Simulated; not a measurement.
# C2H7AlClInSi: results and run times by method

C2H7AlClInSi has 13 atoms, and is taken here with a charge of +1 and with spin multiplicity 2. A run at the MP2/def2-QZVPP level (616 basis functions) needed 24 s, on one NVIDIA H100 GPU and 2 threads of an AMD EPYC 7R13 (Zen 3). Every run below took under a minute.

Neighbour distances include: In–C 2.17 Å, Al–Si 2.46 Å, C–Cl 1.77 Å, Al–C 1.92 Å. Single points, computed with an electronic-structure code. Settings: unrestricted; core potential. Hardware for each run: one NVIDIA H100 GPU and 2 threads of an AMD EPYC 7R13 (Zen 3).

| Method | Basis | Energy (hartree) | Correlation energy (hartree) | Wall time | Notes |
| --- | --- | --- | --- | --- | --- |
| PBE-D4 | def2-TZVPP (336 functions) | −1261.78747 | – | 10 s |  |
| r²SCAN-D4 | def2-TZVPP (336 functions) | −1262.30017 | – | 12 s |  |
| B3LYP-D4 | def2-TZVPP (336 functions) | −1262.50717 | – | 8.0 s |  |
| PBE0-D4 | def2-TZVPP (336 functions) | −1261.87592 | – | 7.0 s |  |
| ωB97M-V | def2-TZVPP (336 functions) | −1262.18620 | – | 17 s |  |
| B2PLYP | def2-TZVPP (336 functions) | −1261.69010 | – | 10 s | 21 frozen orbitals |
| MP2 | def2-TZVPP (336 functions) | −1260.03063 | −0.95767 | 12 s | 21 frozen orbitals |
| MP2 | def2-QZVPP (616 functions) | −1260.30403 | −1.19712 | 24 s | 21 frozen orbitals |

No ratio to PBE-D4/def2-TZVPP is drawn for the higher levels, because of different settings or searches for a lower state. ⟨S²⟩ of the unrestricted determinant reaches 0.90, against 0.75 for a pure spin state.

The MP2/def2-QZVPP run was launched with `dft run in.yaml --threads 2 --pin off --events-out ev --progress --plain --max-ram 22528MiB --backend cuda --devices 0, --max-vram 18GiB`.

Each time is the wall time of a single run on a host shared with other jobs, which makes it rough. Other jobs may have used the GPU too. The program was a development build of December 2026, and later builds may differ in speed. Unless noted, its times include a search for a lower state from other starts. Results belong to these settings; their convergence is not shown here.
